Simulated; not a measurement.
# What PBE and PBE0 cost for C8H21GaO

C8H21GaO has 31 atoms, and is taken here with a charge of +1 and with spin multiplicity 2. A run at the PBE0-D4/def2-TZVP level (453 basis functions) needed 2.5 min, on 4 threads of an AMD EPYC 7R43 (Zen 3). Every run below took under five minutes.

Neighbour distances include: Ga–O 2.24 Å, Ga–C 2.01 Å, C–O 1.42 Å, C–C 1.53 to 1.54 Å. Single points, run with an electronic-structure code. Settings: def2-TZVP (453 functions); unrestricted; no search from other starts. Hardware for each run: 4 threads of an AMD EPYC 7R43 (Zen 3).
- LDA (started from an earlier run): 34 s; energy −2310.80248 hartree
- PBE-D4 (started from an earlier run): 58 s; energy −2316.60712 hartree
- PBE0-D4: 2.5 min; energy −2316.69527 hartree

No ratio to PBE-D4 is drawn for PBE0-D4, since the runs differ in settings.

The PBE0-D4 run was launched with `dft run in.yaml --threads 4 --pin off --events-out ev --progress --plain --max-ram 6963MiB`.

Times are wall-clock times, each measured once on a shared host, where other jobs can slow it. The times of the program are those of a development build of December 2026. The results hold for the settings shown, and need not be converged.
